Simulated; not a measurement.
# The cost of calculations on CH10SSi3

CH10SSi3 (SMILES C[Si]([SiH3])([SiH3])S) has 15 atoms, and is taken here as neutral and with spin multiplicity 1. A run at the CCSD(T)/def2-SVP level (136 basis functions) finished in 17 s, on 2 threads of an Intel Xeon Platinum 8259CL (Cascade Lake).

Neighbour distances include: Si–S 2.19 Å, Si–Si 2.36 Å, Si–C 1.89 Å, S–H 1.35 Å. Single points, run with an electronic-structure code. Hardware for each run: 2 threads of an Intel Xeon Platinum 8259CL (Cascade Lake).
- MP2 (def2-TZVPP, 339 functions; 21 frozen orbitals): 17 s; energy −1308.85101 hartree, correlation energy −0.73777 hartree
- CCSD(T) (def2-SVP, 136 functions; 21 frozen orbitals): 17 s; energy −1308.31360 hartree, correlation energy −0.69146 hartree

No ratio is drawn from the two times, since the runs differ in settings.

Another geometry was used too. Neighbour distances include: Si–S 2.21 Å, Si–Si 2.34 Å, Si–C 1.91 Å, S–H 1.32 Å. Single point, computed with an electronic-structure code. Settings: def2-SVP (136 functions); no search from other starts. r²SCAN-D4 took 3.9 s on 2 threads of an Intel Xeon Platinum 8259CL (Cascade Lake). Result: energy −1310.25945 hartree, HOMO–LUMO gap 4.81 eV.

The CCSD(T)/def2-SVP run was launched with `dft run input.yaml --threads 2 --pin off --max-ram 5220MiB --events-out events.jsonl --progress --plain --runs-dir runs`.

Each time is the wall time of a single run on a host shared with other jobs, which makes it rough. The times of the program are those of a development build of December 2026. Unless noted, its times include a search for a lower state from other starts. The results hold for the settings shown, and need not be converged.
